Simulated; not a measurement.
# C2H7InO at 11 levels of theory: results, times and hardware

C2H7InO (SMILES C[CH2][InH][OH]) has 11 atoms, and is taken here as neutral and with spin multiplicity 1. A run at the CCSD(T)/def2-TZVPP level (241 basis functions) finished in 81 s, on 4 threads of an Intel Xeon Platinum 8559C (Emerald Rapids). Every run below took under five minutes.

Neighbour distances include: In–O 2.00 Å, In–C 2.16 Å, C–C 1.52 Å, In–H 1.71 Å. Single points, run with an electronic-structure code. Settings: core potential. Each run used 4 threads of an Intel Xeon Platinum 8559C (Emerald Rapids).

| Method | Basis | Energy (hartree) | Correlation energy (hartree) | HOMO–LUMO gap (eV) | Dipole (D) | Wall time | Notes |
| --- | --- | --- | --- | --- | --- | --- | --- |
| LDA | def2-TZVPP (241 functions) | −344.21461 | – | 4.20 | – | 0.85 s |  |
| BLYP-D4 | def2-TZVPP (241 functions) | −345.75509 | – | 4.19 | – | 1.2 s |  |
| B97M-V | def2-TZVPP (241 functions) | −345.82812 | – | 4.56 | – | 4.5 s |  |
| r²SCAN-D4 | def2-TZVPP (241 functions) | −345.83107 | – | 4.80 | 2.70 | 3.0 s | also forces |
| CAM-B3LYP-D4 | def2-TZVPP (241 functions) | −345.75954 | – | 8.29 | – | 2.2 s |  |
| HSE06-D4 | def2-TZVPP (241 functions) | −345.65946 | – | 5.45 | – | 1.9 s |  |
| PBE0-D4 | def2-TZVPP (241 functions) | −345.66997 | – | 6.20 | – | 2.8 s |  |
| B2PLYP | def2-TZVPP (241 functions) | −345.50552 | – | – | – | 4.1 s | 7 frozen orbitals |
| MP2 | def2-TZVP (185 functions) | −344.93405 | −0.99675 | – | – | 1.7 s | no frozen orbitals |
| RPA@PBE | def2-TZVPP (241 functions) | −345.29369 | −1.40932 | – | – | 4.6 s | 7 frozen orbitals |
| CCSD(T) | def2-TZVPP (241 functions) | −344.89617 | −0.95529 | – | – | 81 s | 7 frozen orbitals |

With matching settings and hardware, B2PLYP/def2-TZVPP took about 3.3 times as long as BLYP-D4/def2-TZVPP, RPA@PBE/def2-TZVPP about 3.7 times and CCSD(T)/def2-TZVPP about 64 times. No ratio to BLYP-D4/def2-TZVPP is drawn for r²SCAN-D4/def2-TZVPP or MP2/def2-TZVP, since the runs differ in settings.

The CCSD(T)/def2-TZVPP run was launched with `dft run in.yaml --threads 4 --pin off --events-out ev --progress --plain --max-ram 10444MiB`.

Times are wall-clock times, each measured once on a host shared with other jobs, which makes it rough. The times of the program are those of a development build of December 2026. Unless noted, its times include a search for a lower state from other starts. The results hold for the settings shown, and need not be converged.
